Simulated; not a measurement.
CH4AlLiSn at 2 levels of theory: results, times and hardware

CH4AlLiSn has 8 atoms, and is taken here as neutral and with spin multiplicity 1. A run at the r²SCAN-D4/def2-SVP level (87 basis functions) took 1.5 s, on 2 threads of an Arm Neoverse V2. Every run below took under ten seconds.

Neighbour distances include: Sn–C 2.01 Å, Al–C 1.97 Å, Li–Al 2.55 Å, Al–H 1.56 to 1.73 Å. Single points, run with an electronic-structure code. Each run used 2 threads of an Arm Neoverse V2.

Method     Basis                    Energy (hartree)  Wall time  Notes
r²SCAN-D4  def2-SVP (87 functions)  −504.61629        1.5 s      no search from other starts; core potential
HF         STO-3G (50 functions)    −6249.25342       0.36 s

No ratio is drawn from the two times, since the runs differ in settings.

The r²SCAN-D4/def2-SVP run was launched with:
    dft run input.yaml --threads 2 --pin off --max-ram 4350MiB --events-out events.jsonl --progress --plain --runs-dir runs

Times are wall-clock times, each measured once on a shared host, where other jobs can slow it. The times of the program are those of a development build of December 2026. Unless noted, its times include a search for a lower state from other starts. Results belong to these settings; their convergence is not shown here.
